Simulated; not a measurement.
# Timings for C3H5N: PBE, CCSD(T) and more

C3H5N has 9 atoms, and is taken here with a charge of +1 and with spin multiplicity 2. A run at the CCSD(T)/def2-TZVPP level (194 basis functions) finished in 3.0 min, on 4 threads of an Arm Neoverse V1. Every run below took under five minutes.

Neighbour distances: C–N 1.15 Å, C–C 1.45 to 1.53 Å, C–H 1.09 Å. Single points, computed with an electronic-structure code. Settings: unrestricted. Hardware for each run: 4 threads of an Arm Neoverse V1.

| Method | Basis | Energy (hartree) | Correlation energy (hartree) | Wall time | Notes |
| --- | --- | --- | --- | --- | --- |
| PBE-D4 | def2-TZVPP (194 functions) | −171.48776 | – | 9.5 s |  |
| r²SCAN-D4 | def2-TZVPP (194 functions) | −171.60107 | – | 20 s |  |
| B3LYP-D4 | def2-TZVPP (194 functions) | −171.71271 | – | 9.0 s |  |
| PBE0-D4 | def2-TZVPP (194 functions) | −171.49119 | – | 8.0 s |  |
| ωB97M-V | def2-TZVPP (194 functions) | −171.61854 | – | 33 s |  |
| B2PLYP | def2-TZVPP (194 functions) | −171.54192 | – | 20 s | 4 frozen orbitals |
| MP2 | def2-QZVPP (378 functions) | −171.29671 | −0.65497 | 2.7 min | 4 frozen orbitals |
| CCSD(T) | def2-TZVPP (194 functions) | −171.32096 | −0.68697 | 3.0 min | 4 frozen orbitals |

No ratio to PBE-D4/def2-TZVPP is drawn for the higher levels, because of different settings or searches for a lower state.

Neighbour distances: C–N 1.15 Å, C–C 1.45 to 1.53 Å, C–H 1.09 Å. Single point, computed with an electronic-structure code. Settings: def2-TZVPD (193 functions); unrestricted. RPA@PBE (4 frozen orbitals) took 46 s on 1 thread of an Arm Neoverse V2. Result: energy −171.63541 hartree, correlation energy −1.08214 hartree.

The CCSD(T)/def2-TZVPP run was launched with `dft run in.yaml --threads 4 --pin off --events-out ev --progress --plain --max-ram 10444MiB`.

Times are wall-clock times, each measured once on a shared host, where other jobs can slow it. The program was a development build of December 2026, and later builds may differ in speed. Unless noted, its times include a search for a lower state from other starts. The results hold for the settings shown, and need not be converged.
